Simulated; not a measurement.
# How long does r²SCAN take for C4H3P?

C4H3P (SMILES C#CC1=CP1) has 8 atoms, and is taken here as neutral and with spin multiplicity 1. A run at the r²SCAN-D4/def2-SVP level (89 basis functions) took 3.9 s, on 1 thread of an Intel Xeon at 2.5 GHz (Skylake/Cascade Lake). Every run below took under ten seconds.

Neighbour distances: C–P 1.83 to 1.87 Å, C–C 1.21 to 1.37 Å, P–H 1.42 Å, C–H 1.05 to 1.07 Å. Single points, computed with an electronic-structure code. Each one ran with 1 thread of an Intel Xeon at 2.5 GHz (Skylake/Cascade Lake).

| Method | Basis | Energy (hartree) | Wall time | Notes |
| --- | --- | --- | --- | --- |
| r²SCAN-D4 | def2-SVP (89 functions) | −495.08922 | 3.9 s | no search from other starts |
| HF | STO-3G (32 functions) | −488.07314 | 0.52 s |  |

No ratio is drawn from the two times, since the runs differ in settings.

The r²SCAN-D4/def2-SVP run was launched with `dft run input.yaml --threads 1 --pin off --max-ram 2610MiB --events-out events.jsonl --progress --plain --runs-dir runs`.

Times are wall-clock times, each measured once on a host shared with other jobs, which makes it rough. The program was a development build of December 2026, and later builds may differ in speed. Unless noted, its times include a search for a lower state from other starts. The results hold for the settings shown, and need not be converged.
